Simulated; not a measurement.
The cost of calculations on MgW2Fe2O8Cl2

The system is a crystal of composition MgW2Fe2O8Cl2. A run at the r²SCAN level (15 atoms, 5×5×7 k mesh) finished in 21 min, on 1 thread of an Arm Neoverse V1.

Cell: 15 atoms, space group C2/m, edges of 7.139, 7.139 and 5.196 Å, angles of 91.1°, 91.1° and 89.7°, 17.65 Å³ per atom. Single points with forces, stress, populations and field gradients, run with an electronic-structure code. Settings: a 5×5×7 k mesh; spin-polarised. Each run used 1 thread of an Arm Neoverse V1.

Method  Basis        Gap (eV)  Pressure (GPa)  Largest force (eV/Å)  Net moment (μB)  Wall time
PBE     PAW, 420 eV  none      −4.1            0.884                 8.00             7.3 min
r²SCAN  PAW, 500 eV  0.62      −7.3            –                     8.00             21 min

No ratio is drawn from the two times, since the runs differ in settings. The forces show that the atoms are well away from equilibrium.

The r²SCAN run was launched with:
    dft run input.yaml --threads 1 --pin off --max-ram 3072MiB --backend cpu --events-out ev --progress --plain --runs-dir out

Times are wall-clock times, each measured once on a shared host, where other jobs can slow it. The program was a development build of December 2026, and later builds may differ in speed. With spin, its times can include a search for a lower state. Gaps are read on the k mesh, which can miss the band edges. Some runs may not have reached the lowest state. Results belong to these settings; their convergence is not shown here.
